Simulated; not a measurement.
# How long does HSE06 take for RbBr?

RbBr has 2 atoms, and is taken here with a charge of +1 and with spin multiplicity 2. A run at the HSE06/def2-QZVPPD level (161 basis functions) needed 44 s, on 1 thread of an Arm Neoverse V1. Every run below took under a minute.

Neighbour distances: Rb–Br 2.94 Å. Single points, computed with an electronic-structure code. Settings: unrestricted; core potential. Each one ran with 1 thread of an Arm Neoverse V1.

| Method | Basis | Energy (hartree) | Correlation energy (hartree) | Wall time | Notes |
| --- | --- | --- | --- | --- | --- |
| PBEsol-D3(BJ) | def2-TZVPP (88 functions) | −2595.90826 | – | 15 s | also forces |
| HSE06 | def2-QZVPPD (161 functions) | −2597.79073 | – | 44 s |  |
| RPA@PBE | def2-SVP (56 functions) | −2596.12131 | −0.39824 | 30 s | 9 frozen orbitals |

No ratio to PBEsol-D3(BJ)/def2-TZVPP is drawn for HSE06/def2-QZVPPD or RPA@PBE/def2-SVP, since the runs differ in settings.

The HSE06/def2-QZVPPD run was launched with `dft run run.yaml --threads 1 --pin off --max-ram 3480MiB --events-out events.jsonl --progress --plain --runs-dir runs`.

Times are wall-clock times, each measured once on a shared host, where other jobs can slow it. The program was a development build of December 2026, and later builds may differ in speed. Unless noted, its times include a search for a lower state from other starts. The results hold for the settings shown, and need not be converged.
